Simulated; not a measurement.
# C3H2F6O: results and run times by method

C3H2F6O (SMILES OC(C(F)(F)F)C(F)(F)F) has 12 atoms, and is taken here as neutral and with spin multiplicity 1. A geometry optimisation at the PBE0-D4/def2-TZVP level (322 basis functions) took 2.9 min, on 4 threads of an Intel Xeon at 2.5 GHz (Skylake/Cascade Lake). Every run below took under five minutes.

Neighbour distances at the start include: C–F 1.35 to 1.36 Å, C–O 1.40 Å, C–C 1.54 Å, O–H 0.98 Å. Geometry optimisations, run with an electronic-structure code. Each one ran with 4 threads of an Intel Xeon at 2.5 GHz (Skylake/Cascade Lake).

| Method | Basis | Energy (hartree) | Dipole (D) | Wall time |
| --- | --- | --- | --- | --- |
| PBE-D4 | def2-SVP (150 functions) | −788.45901 | 0.42 | 15 s |
| HF | 6-31G* (154 functions) | −786.27897 | 0.42 | 45 s |
| PBE0-D4 | def2-TZVP (322 functions) | −789.40160 | 0.55 | 2.9 min |

No ratio to PBE-D4/def2-SVP is drawn for PBE0-D4/def2-TZVP, since the runs differ in settings.

The PBE0-D4/def2-TZVP run was launched with `dft run input.yaml --threads 4 --pin off --max-ram 10240MiB --backend cpu --events-out ev --progress --plain --runs-dir out`.

Times are wall-clock times, each measured once on a host shared with other jobs, which makes it rough. The program was a development build of December 2026, and later builds may differ in speed. Unless noted, its times include a search for a lower state from other starts. The results hold for the settings shown, and need not be converged.
